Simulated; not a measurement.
What PBE and r²SCAN cost for Ti3Ge4

The system is a crystal of composition Ti3Ge4. A run at the r²SCAN level (7 atoms, 8×8×10 k mesh) needed 3.8 min, on 1 thread of an Intel Xeon 6975P-C (Granite Rapids).

Cell: 7 atoms, space group C2/m, edges of 10.485, 10.485 and 3.035 Å, angles of 90.6°, 90.6° and 20.1°, 16.37 Å³ per atom. Single points with forces, stress, bands on a path, DOS, Bader charges and populations, computed with an electronic-structure code. Settings: an 8×8×10 k mesh; no spin polarisation. Each one ran with 1 thread of an Intel Xeon 6975P-C (Granite Rapids).

Method  Basis        Gap (eV)  Pressure (GPa)  Largest force (eV/Å)  Wall time  Notes
PBE     PAW, 420 eV  none      0.0             0.003                 2.4 min    also fields on a grid
r²SCAN  PAW, 500 eV  none      −2.2            0.051                 3.8 min

No cost ratio is given, since the runs differ in settings.

The r²SCAN run was launched with:
    dft run input.yaml --threads 1 --pin off --max-ram 2560MiB --backend cpu --events-out ev --progress --plain --runs-dir out

Times are wall-clock times, each measured once on a host shared with other jobs, which makes it rough. The program was a development build of December 2026, and later builds may differ in speed. The results hold for the settings shown, and need not be converged.
